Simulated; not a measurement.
# How long does r²SCAN take for Rh9?

The system is a slab of composition Rh9. A run at the r²SCAN level (9 atoms, 12×12×1 k mesh) finished in 21 s, on 2 threads of an AMD EPYC 9R45 (Zen 5). Every run below took under a minute.

Starting cell: 9 atoms, edges of 2.654, 2.654 and 31.015 Å, angles of 90°. Relaxation of the atoms, run with an electronic-structure code. Settings: plane waves to 420 eV with PAW (an earlier set); a 12×12×1 k mesh; no spin polarisation. LDA took 24 s on 2 threads of an AMD EPYC 9R45 (Zen 5). Result: no gap.

Another structure of this composition: 9 atoms, edges of 2.687, 2.687 and 31.198 Å, angles of 90°. Single point with forces, computed with an electronic-structure code. Settings: plane waves to 500 eV with PAW (an earlier set); a 12×12×1 k mesh; no spin polarisation. r²SCAN took 21 s on 2 threads of an AMD EPYC 9R45 (Zen 5). Result: no gap, largest force 0.675 eV/Å.

The forces show that the atoms are well away from equilibrium.

The r²SCAN run was launched with `dft run input.yaml --threads 2 --pin off --max-ram 6144MiB --backend cpu --events-out ev --progress --plain --runs-dir out`.

Each time is the wall time of a single run on a shared host, where other jobs can slow it. The program was a development build of December 2026, and later builds may differ in speed. Results belong to these settings; their convergence is not shown here.
